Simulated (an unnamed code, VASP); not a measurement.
# What PBE and G₀W₀@PBE cost for SnSi3

The system is a crystal of composition SnSi3. A run at the G₀W₀@PBE level (4 atoms, 4×4×4 k mesh) took 58 s in the unnamed code, on one NVIDIA H100 GPU and 2 threads of an AMD EPYC 7R13 (Zen 3).

Cell: 4 atoms, space group R3m, edges of 7.033 Å, angles of 33.4°, 23.53 Å³ per atom. Single points, run with the unnamed code. Settings: no spin polarisation.

| Method | Basis | k mesh | Gap (eV) | Pressure (GPa) | Largest force (eV/Å) | Wall time | Hardware | Notes |
| --- | --- | --- | --- | --- | --- | --- | --- | --- |
| PBE | PAW, 420 eV | 8×8×8 | 0.20 | 1.5 | 0.074 | 14 s | 2 threads, Arm Neoverse V1 | also forces, stress, bands on a path and fields on a grid |
| r²SCAN | PAW, 500 eV | 6×6×6 | 0.39 | 0.0 | 0.003 | 8.9 s | 4 threads, Arm Neoverse N1 | also forces and stress |
| HSE06 | PAW, 420 eV | 4×4×4 | 0.75 | −0.2 | 0.028 | 55 s | 4 threads, Arm Neoverse V1 | also forces, stress and bands on a path |
| PBE0 | PAW, 420 eV | 6×6×6 | 1.34 | −0.5 | 0.040 | 8.6 min | 2 threads, Arm Neoverse V1 | also forces, stress and bands on a path |
| G₀W₀@HSE06 | PAW, 420 eV | 4×4×4 | 0.88 | – | – | 52 s | 1 × NVIDIA H100 + 2 threads, AMD EPYC 7R13 (Zen 3) | 516 empty bands; screening to 180 eV; contour deformation |
| G₀W₀@PBE | PAW, 420 eV | 4×4×4 | 0.69 | – | – | 58 s | 1 × NVIDIA H100 + 2 threads, AMD EPYC 7R13 (Zen 3) | 1001 empty bands; screening to 260 eV; contour deformation |
| G₀W₀@PBE0 | PAW, 420 eV | 4×4×4 | 1.03 | – | – | 43 s | 1 × NVIDIA H100 + 2 threads, AMD EPYC 7R13 (Zen 3) | 516 empty bands; screening to 180 eV; contour deformation |

No ratio to PBE is drawn for the higher levels, since the runs differ in hardware or settings. The 0.88 eV of G₀W₀@HSE06 is a quasiparticle gap; its starting point has 0.75 eV.

Starting cell: 4 atoms, space group R3m, edges of 4.027, 4.027 and 6.976 Å, angles of 73.2°, 73.2° and 60°, 23.09 Å³ per atom. Relaxations of cell and atoms, computed with VASP 6.6.1. Settings: a 6×6×6 k mesh; no spin polarisation. Each run used 1 MPI rank on an Intel Xeon.

| Method | Basis | Relaxed volume (Å³/atom) | Gap (eV) |
| --- | --- | --- | --- |
| PBE | PAW (Si, Sn_d), 500 eV | 23.99 | 0.21 |
| r²SCAN | PAW (Si, Sn_d), 550 eV | 23.49 | 0.40 |

Each step of the r²SCAN (VASP) run was launched with `mpirun -np 1 vasp_std > vasp.out`.

Times are wall-clock times, each measured once on a shared host, where other jobs can slow it. Other jobs may have used the GPU too. The times of the unnamed code are those of a development build of December 2026. Gaps are read on the k mesh, which can miss the band edges. Results belong to these settings; their convergence is not shown here.
